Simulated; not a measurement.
# What r²SCAN and CCSD(T) cost for C3H4BClN2

C3H4BClN2 (SMILES Bn1cnc(Cl)c1) has 11 atoms, and is taken here as neutral and with spin multiplicity 1. A run at the CCSD(T)/def2-SVP level (122 basis functions) finished in 65 s, on 2 threads of an AMD EPYC (Zen 3). Every run below took under five minutes.

Neighbour distances include: C–Cl 1.72 Å, C–N 1.31 to 1.40 Å, C–C 1.38 Å, B–N 1.43 Å. Single points, run with an electronic-structure code. Each one ran with 2 threads of an AMD EPYC (Zen 3).
- MP2 (def2-TZVPP, 284 functions; 11 frozen orbitals): 38 s; energy −710.27753 hartree, correlation energy −1.15510 hartree
- CCSD(T) (def2-SVP, 122 functions; 11 frozen orbitals): 65 s; energy −709.69115 hartree, correlation energy −1.00756 hartree

No ratio is drawn from the two times, since the runs differ in settings.

Another geometry was used too. Neighbour distances include: C–Cl 1.70 Å, C–N 1.29 to 1.38 Å, C–C 1.36 Å, B–N 1.42 Å. Single point, computed with an electronic-structure code. Settings: def2-SVP (122 functions); no search from other starts. r²SCAN-D4 took 7.8 s on 2 threads of an AMD EPYC (Zen 3). Result: energy −710.78072 hartree, HOMO–LUMO gap 3.58 eV.

The CCSD(T)/def2-SVP run was launched with `dft run input.yaml --threads 2 --pin off --max-ram 5220MiB --events-out events.jsonl --progress --plain --runs-dir runs`.

Each time is the wall time of a single run on a shared host, where other jobs can slow it. The times of the program are those of a development build of December 2026. Unless noted, its times include a search for a lower state from other starts. The results hold for the settings shown, and need not be converged.
